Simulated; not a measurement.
# CFOS: results and run times by method

CFOS (SMILES O=C(F)[S-]) has 4 atoms, and is taken here with a charge of −1 and with spin multiplicity 3, which need not be its ground state. A run at the PBE0/def2-TZVPD level (163 basis functions) needed 2.3 min, on 1 thread of an AMD EPYC (Zen 3). Every run below took under five minutes.

Neighbour distances: C–S 1.70 Å, C–F 1.44 Å, C–O 1.21 Å. Single point, run with an electronic-structure code. Settings: def2-TZVPD (163 functions); unrestricted. PBE0 took 2.3 min on 1 thread of an AMD EPYC (Zen 3). Result: energy −611.04992 hartree.

Another geometry was used too. Neighbour distances: C–S 1.65 Å, C–F 1.45 Å, C–O 1.20 Å. Single point, computed with an electronic-structure code. Settings: def2-SVPD (93 functions); unrestricted; no search from other starts. r²SCAN-D4 took 9.0 s on 1 thread of an AMD EPYC (Zen 3). Result: energy −610.90236 hartree.

The PBE0/def2-TZVPD run was launched with `dft run input.yaml --threads 1 --pin off --max-ram 2610MiB --events-out events.jsonl --progress --plain --runs-dir runs`.

Each time is the wall time of a single run on a shared host, where other jobs can slow it. The program was a development build of December 2026, and later builds may differ in speed. Unless noted, its times include a search for a lower state from other starts. Results belong to these settings; their convergence is not shown here.
